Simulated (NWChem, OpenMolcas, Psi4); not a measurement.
# C4H10S: results and run times by method

C4H10S has 15 atoms, and is taken here with a charge of +1 and with spin multiplicity 2. A run at the CCSD/6-31G* level (94 basis functions) needed 1.9 min in Psi4, on 1 thread of an Intel Xeon Platinum 8488C (Sapphire Rapids).

Neighbour distances: C–S 1.81 Å, C–C 1.52 Å, S–H 1.34 Å, C–H 1.09 to 1.10 Å. Single points, run with Psi4 1.11. Settings: 6-31G* (94 functions); unrestricted.

| Method | Energy (hartree) | Correlation energy (hartree) | Wall time | Hardware | Notes |
| --- | --- | --- | --- | --- | --- |
| PBE | −555.88354 | – | 74 s | 1 thread, Intel Xeon Platinum 8375C (Ice Lake) |  |
| r²SCAN | −556.15073 | – | 2.1 min | 1 thread, Intel Xeon Platinum 8488C (Sapphire Rapids) |  |
| HF | −554.50437 | – | 2.9 s | 1 thread, AMD EPYC 9R45 (Zen 5) |  |
| HSE06 | −555.97826 | – | 1.7 min | 1 thread, Intel Xeon 6975P-C (Granite Rapids) | also forces |
| PBE0 | −555.94817 | – | 73 s | 1 thread, Intel Xeon Platinum 8488C (Sapphire Rapids) | also forces |
| ωB97M-V | −556.15325 | – | 6.2 min | 1 thread, AMD EPYC 9R45 (Zen 5) |  |
| B2PLYP | −555.92486 | – | 86 s | 1 thread, Intel Xeon Platinum 8259CL (Cascade Lake) | 9 frozen orbitals; density fitting for correlation |
| MP2 | −555.12196 | −0.61759 | 6.0 s | 1 thread, AMD EPYC 9R45 (Zen 5) | 9 frozen orbitals |
| MP3 | −555.17962 | −0.67525 | 26 s | 1 thread, AMD EPYC 7R43 (Zen 3) | 9 frozen orbitals |
| CCSD | −555.19360 | −0.68922 | 1.9 min | 1 thread, Intel Xeon Platinum 8488C (Sapphire Rapids) | 9 frozen orbitals |

No ratio to PBE is drawn for the higher levels, since the runs differ in hardware and settings. MP2 gives 90 % of the correlation energy of CCSD.

The geometry is the same as above. Single points, run with OpenMolcas 26.06. Settings: 6-31G* (94 functions); unrestricted. Hardware for each run: 1 thread of an Arm Neoverse V1.

| Method | Energy (hartree) |
| --- | --- |
| PBE | −555.88355 |
| r²SCAN | −556.15069 |
| HF | −554.50437 |
| B3LYP | −556.30510 |

The geometry is the same as above. Single points, computed with NWChem 7.3.0. Settings: 6-31G* (94 functions); unrestricted.

| Method | Energy (hartree) | Correlation energy (hartree) | Hardware | Notes |
| --- | --- | --- | --- | --- |
| HF | −554.50437 | – | 1 thread, Intel Xeon Platinum 8488C (Sapphire Rapids) |  |
| ωB97X | −556.23652 | – | 1 thread, AMD EPYC 7R13 (Zen 3) |  |
| B2PLYP | −555.92493 | – | 1 thread, AMD EPYC 7R13 (Zen 3) | 9 frozen orbitals |
| MP2 | −555.12196 | −0.61759 | 1 thread, Intel Xeon Platinum 8488C (Sapphire Rapids) | 9 frozen orbitals |

The CCSD run was launched with `psi4 -n 1 job.inp job.out`.

Times are wall-clock times, each measured once on a host shared with other jobs, which makes it rough. Results belong to these settings; their convergence is not shown here.
